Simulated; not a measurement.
Timings for CH3OSn: HF and r²SCAN

CH3OSn (SMILES [H][C-]=[O+][SnH2-]) has 6 atoms, and is taken here with a charge of −1 and with spin multiplicity 1. A run at the r²SCAN-D4/def2-SVPD level (99 basis functions) needed 3.9 s, on 1 thread of an Intel Xeon at 2.5 GHz (Skylake/Cascade Lake). Every run below took under ten seconds.

Neighbour distances: Sn–O 2.33 Å, C–O 1.26 Å, Sn–H 1.92 Å, C–H 1.15 Å. Single points, computed with an electronic-structure code. Each run used 1 thread of an Intel Xeon at 2.5 GHz (Skylake/Cascade Lake).

Method     Basis                     Energy (hartree)  Wall time  Notes
r²SCAN-D4  def2-SVPD (99 functions)  −329.30638        3.9 s      no search from other starts; core potential
HF         STO-3G (40 functions)     −6075.99672       1.2 s

No ratio is drawn from the two times, since the runs differ in settings.

The r²SCAN-D4/def2-SVPD run was launched with:
    dft run input.yaml --threads 1 --pin off --max-ram 2610MiB --events-out events.jsonl --progress --plain --runs-dir runs

Each time is the wall time of a single run on a shared host, where other jobs can slow it. The times of the program are those of a development build of December 2026. Unless noted, its times include a search for a lower state from other starts. Results belong to these settings; their convergence is not shown here.
